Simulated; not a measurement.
C4H6ClGa: results and run times by method

C4H6ClGa (SMILES C#C[CH2][Ga]([CH3])[Cl]) has 12 atoms, and is taken here as neutral and with spin multiplicity 1. A run at the CCSD(T)/def2-SVP level (136 basis functions) needed 28 s, on 2 threads of an Intel Xeon Platinum 8259CL (Cascade Lake).

Neighbour distances: Ga–Cl 2.19 Å, Ga–C 1.97 to 2.00 Å, C–C 1.21 to 1.45 Å, C–H 1.07 to 1.10 Å. Single points, computed with an electronic-structure code. Each run used 2 threads of an Intel Xeon Platinum 8259CL (Cascade Lake).

Method   Basis                       Energy (hartree)  Correlation energy (hartree)  Wall time  Notes
MP2      def2-TZVPP (298 functions)  −2538.85305       −1.06151                      13 s       18 frozen orbitals
CCSD(T)  def2-SVP (136 functions)    −2538.16143       −0.94784                      28 s       18 frozen orbitals

No cost ratio is given, since the runs differ in settings.

Another geometry was used too. Neighbour distances: Ga–Cl 2.10 Å, Ga–C 2.05 to 2.09 Å, C–C 1.20 to 1.44 Å, C–H 1.05 to 1.10 Å. Single point, run with an electronic-structure code. Settings: def2-SVP (136 functions); no search from other starts. r²SCAN-D4 took 2.8 s on 2 threads of an Intel Xeon Platinum 8259CL (Cascade Lake). Result: energy −2540.44028 hartree, HOMO–LUMO gap 4.37 eV.

The CCSD(T)/def2-SVP run was launched with:
    dft run input.yaml --threads 2 --pin off --max-ram 5220MiB --events-out events.jsonl --progress --plain --runs-dir runs

Each time is the wall time of a single run on a shared host, where other jobs can slow it. The times of the program are those of a development build of December 2026. Unless noted, its times include a search for a lower state from other starts. Results belong to these settings; their convergence is not shown here.
